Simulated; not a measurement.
# How long does CCSD(T) take for C5H9N?

C5H9N (SMILES C=CC(C)=CN) has 15 atoms, and is taken here as neutral and with spin multiplicity 1. A run at the CCSD(T)/def2-SVP level (129 basis functions) needed 13 s, on 2 threads of an Intel Xeon 6975P-C (Granite Rapids). Every run below took under a minute.

Neighbour distances: C–N 1.38 Å, C–C 1.36 to 1.51 Å, N–H 1.02 Å, C–H 1.10 to 1.11 Å. Single points, computed with an electronic-structure code. Each run used 2 threads of an Intel Xeon 6975P-C (Granite Rapids).
- MP2 (def2-TZVPP, 312 functions; 6 frozen orbitals): 7.5 s; energy −250.12364 hartree, correlation energy −1.04211 hartree
- CCSD(T) (def2-SVP, 129 functions; 6 frozen orbitals): 13 s; energy −249.75241 hartree, correlation energy −0.94698 hartree

No cost ratio is given, since the runs differ in settings.

Another geometry was used too. Neighbour distances: C–N 1.38 Å, C–C 1.33 to 1.50 Å, N–H 1.01 Å, C–H 1.08 to 1.09 Å. Single point, run with an electronic-structure code. Settings: def2-SVP (129 functions); no search from other starts. r²SCAN-D4 took 1.3 s on 2 threads of an Intel Xeon 6975P-C (Granite Rapids). Result: energy −250.32993 hartree, HOMO–LUMO gap 3.95 eV.

The CCSD(T)/def2-SVP run was launched with `dft run input.yaml --threads 2 --pin off --max-ram 5220MiB --events-out events.jsonl --progress --plain --runs-dir runs`.

Each time is the wall time of a single run on a host shared with other jobs, which makes it rough. The program was a development build of December 2026, and later builds may differ in speed. Unless noted, its times include a search for a lower state from other starts. Results belong to these settings; their convergence is not shown here.
